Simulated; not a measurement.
# The cost of calculations on RbNbTeO6

The system is a crystal of composition RbNbTeO6. A run at the HSE06 level (18 atoms, 4×4×4 k mesh) needed 3.1 min, on one NVIDIA H100 GPU and 4 threads of an AMD EPYC 7R13 (Zen 3).

Cell: 18 atoms, space group Imma, edges of 7.283 Å, angles of 120.6°, 119.5° and 89.9°, 15.16 Å³ per atom. Single points with forces, stress and bands on a path, run with an electronic-structure code. Settings: no spin polarisation. Each run used one NVIDIA H100 GPU and 4 threads of an AMD EPYC 7R13 (Zen 3).
- PBE (plane waves to 420 eV with PAW; 6×6×6 mesh): 15 s; gap 2.60 eV, pressure 4.9 GPa, largest force 0.467 eV/Å
- r²SCAN (plane waves to 500 eV with PAW; 6×6×6 mesh): 9.2 s; gap 3.09 eV, pressure 0.0 GPa, largest force 0.003 eV/Å
- HSE06 (plane waves to 420 eV with PAW; 4×4×4 mesh): 3.1 min; gap 4.10 eV, pressure −1.9 GPa, largest force 0.216 eV/Å
- PBE0 (plane waves to 420 eV with PAW; 4×4×4 mesh; also fields on a grid): 2.1 min; gap 4.86 eV, pressure −1.9 GPa, largest force 0.215 eV/Å

No ratio to PBE is drawn for r²SCAN, HSE06 or PBE0, since the runs differ in settings.

Starting cell: 18 atoms, space group Imma, edges of 7.361 Å, angles of 120.4°, 119.7° and 89.9°, 15.66 Å³ per atom. Relaxation of cell and atoms, computed with an electronic-structure code. Further output: fields on a grid. Settings: plane waves to 500 eV with PAW; a 4×4×4 k mesh; no spin polarisation. r²SCAN took 20 s on one NVIDIA H100 GPU and 4 threads of an AMD EPYC 7R13 (Zen 3). Result: relaxed volume 15.16 Å³/atom, gap 3.11 eV.

Times are wall-clock times, each measured once on a host shared with other jobs, which makes it rough. Other jobs may have used the GPU too. The program was a development build of December 2026, and later builds may differ in speed. Gaps are read on the k mesh, which can miss the band edges. The results hold for the settings shown, and need not be converged.
